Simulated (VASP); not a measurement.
How long does HSE06 take for PbAsTe2?

The system is a crystal of composition PbAsTe2. A run at the HSE06 level (4 atoms, 3×3×1 k mesh) finished in 2.5 min in VASP, with 1 MPI rank on an Intel Xeon Platinum 8488C (Sapphire Rapids). Every run below took under five minutes.

Cell: 4 atoms, space group R-3m, edges of 4.406, 4.406 and 8.822 Å, angles of 75.5°, 90° and 60°, 35.51 Å³ per atom. Single points with forces and stress, computed with VASP 6.6.1. Settings: no spin polarisation.

Method  Basis                       k mesh  Gap (eV)  Pressure (GPa)  Largest force (eV/Å)  Wall time  Hardware                                                 Notes
PBE     PAW (As, Pb_d, Te), 500 eV  9×9×9   none      −4.6            0.206                 2.3 min    1 MPI rank, Intel Xeon
HSE06   PAW (As, Pb_d, Te), 400 eV  3×3×1   none      −6.7            0.028                 2.5 min    1 MPI rank, Intel Xeon Platinum 8488C (Sapphire Rapids)  symmetry off

No cost ratio is given, since the runs differ in hardware and settings. The time of HSE06 includes a first step with PBE, which took 9.7 s.

Each step of the HSE06 run was launched with:
    mpirun -np 1 vasp_std > vasp.out

Times are wall-clock times, each measured once on a shared host, where other jobs can slow it. The 3×3×1 mesh is coarse, and a denser one would cost more. Results belong to these settings; their convergence is not shown here.
